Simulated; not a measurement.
# The cost of calculations on C3H3NO

C3H3NO (SMILES CN=C=C=O) has 8 atoms, and is taken here as neutral and with spin multiplicity 3, which need not be its ground state. A run at the CCSD(T)/6-31G* level finished in 17 s, on 2 threads of an Arm Neoverse V1. Every run below took under a minute.

Neighbour distances: C–O 1.16 Å, C–N 1.25 to 1.44 Å, C–C 1.34 Å, C–H 1.09 Å. Single points, computed with an electronic-structure code. Settings: unrestricted. Each run used 2 threads of an Arm Neoverse V1.

| Method | Basis | Energy (hartree) | Correlation energy (hartree) | Dipole (D) | Wall time | Notes |
| --- | --- | --- | --- | --- | --- | --- |
| PBE-D3(BJ) | def2-SVP (85 functions) | −245.51278 | – | 2.28 | 2.9 s | also forces |
| CCSD(T) | 6-31G* | −245.27651 | −0.74286 | – | 17 s | 5 frozen orbitals; density fitting |

No ratio is drawn from the two times, since the runs differ in settings.

Neighbour distances: C–O 1.16 Å, C–N 1.25 to 1.44 Å, C–C 1.34 Å, C–H 1.09 Å. Single point, run with an electronic-structure code. Settings: 6-31G*; unrestricted. B3LYP took 10 s on 1 thread of an Arm Neoverse V2. Result: energy −245.96743 hartree.

The CCSD(T)/6-31G* run was launched with `dft run in.yaml --threads 2 --pin off --events-out ev --progress --plain --max-ram 4352MiB`.

Each time is the wall time of a single run on a host shared with other jobs, which makes it rough. The program was a development build of December 2026, and later builds may differ in speed. Unless noted, its times include a search for a lower state from other starts. Results belong to these settings; their convergence is not shown here.
